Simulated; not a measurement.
The cost of calculations on B2C

The system is a crystal of composition B2C. A run at the r²SCAN level (3 atoms, 18×18×10 k mesh) finished in 8.8 s, on 1 thread of an Intel Xeon at 2.7 GHz.

Cell: 3 atoms, space group P-6m2, edges of 2.623, 2.623 and 3.331 Å, angles of 90°, 90° and 120°, 6.62 Å³ per atom. Single points with forces and stress, run with an electronic-structure code. Settings: an 18×18×10 k mesh; no spin polarisation. Each one ran with 1 thread of an Intel Xeon at 2.7 GHz.

Method  Basis        Gap (eV)  Pressure (GPa)  Largest force (eV/Å)  Wall time  Notes
PBE     PAW, 420 eV  none      0.0             0.002                 45 s       also bands on a path, DOS, Bader charges, populations and fields on a grid
r²SCAN  PAW, 500 eV  none      −1.3            0.090                 8.8 s

No cost ratio is given, since the runs differ in settings.

The r²SCAN run was launched with:
    dft run input.yaml --threads 1 --pin off --max-ram 2560MiB --backend cpu --events-out ev --progress --plain --runs-dir out

Times are wall-clock times, each measured once on a host shared with other jobs, which makes it rough. The times of the program are those of a development build of December 2026. Results belong to these settings; their convergence is not shown here.
